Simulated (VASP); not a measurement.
# How long does r²SCAN take for AcHg3?

The system is a crystal of composition AcHg3. A run at the r²SCAN level (4 atoms, 8×8×8 k mesh) finished in 12 min in VASP, with 1 MPI rank on an AMD EPYC (Zen 5).

Cell: 4 atoms, space group Pm-3m, edges of 4.907 Å, angles of 90°, 29.53 Å³ per atom. Single points, computed with VASP 6.6.1. Settings: an 8×8×8 k mesh; no spin polarisation.
- PBE (plane waves to 500 eV with PAW (Ac, Hg)): 67 s with 1 MPI rank on an Intel Xeon; no gap, pressure 0.0 GPa
- PBEsol (plane waves to 500 eV with PAW (Ac, Hg)): 62 s with 1 MPI rank on an Intel Xeon; no gap, pressure −3.2 GPa
- r²SCAN (plane waves to 800 eV with PAW (Ac, Hg); also fields on a grid): 12 min with 1 MPI rank on an AMD EPYC (Zen 5); no gap, pressure −0.8 GPa

No ratio to PBE is drawn for r²SCAN, since the runs differ in hardware and settings. The time of r²SCAN includes a first step with PBE, which took 2.2 min.

Each step of the r²SCAN run was launched with `mpirun -np 1 vasp_std > vasp.out`.

Times are wall-clock times, each measured once on a host shared with other jobs, which makes it rough. The results hold for the settings shown, and need not be converged.
